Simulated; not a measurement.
What PBEsol and HSE06 cost for Ga3BAs4

The system is a periodic cell of composition Ga3BAs4. A run at the HSE06 level (64 atoms, 1×1×1 k mesh) finished in 41 s, on one NVIDIA GB300 GPU and 8 threads of an Arm Neoverse V2. Every run below took under a minute.

Cell: 64 atoms, space group P1, edges of 10.866 Å, angles of 90°, 20.05 Å³ per atom. Single point with forces, populations and analysis of states, run with an electronic-structure code. Settings: plane waves to 420 eV with PAW; a 1×1×1 k mesh; no spin polarisation. HSE06 took 41 s on one NVIDIA GB300 GPU and 8 threads of an Arm Neoverse V2. Result: gap 1.41 eV, largest force 0.226 eV/Å.

Starting cell: 64 atoms, space group P1, edges of 10.874 Å, angles of 90°, 20.09 Å³ per atom. Relaxation of the atoms and part of the cell, computed with an electronic-structure code. Further output: populations. Settings: plane waves to 420 eV with PAW; a 1×1×1 shifted k mesh; no spin polarisation; symmetry off. PBEsol took 12 s on one NVIDIA GB300 GPU and 8 threads of an Arm Neoverse V2. Result: relaxed volume 20.05 Å³/atom, gap 1.14 eV.

The HSE06 run was launched with:
    dft run in.yaml --threads 8 --pin off --max-ram 118750MiB --runs-dir r --events-out ev --progress --plain --backend cuda --devices 0,

Each time is the wall time of a single run on a shared host, where other jobs can slow it. Other jobs may have used the GPU too. The program was a development build of December 2026, and later builds may differ in speed. Gaps are read on the k mesh, which can miss the band edges. Results belong to these settings; their convergence is not shown here.
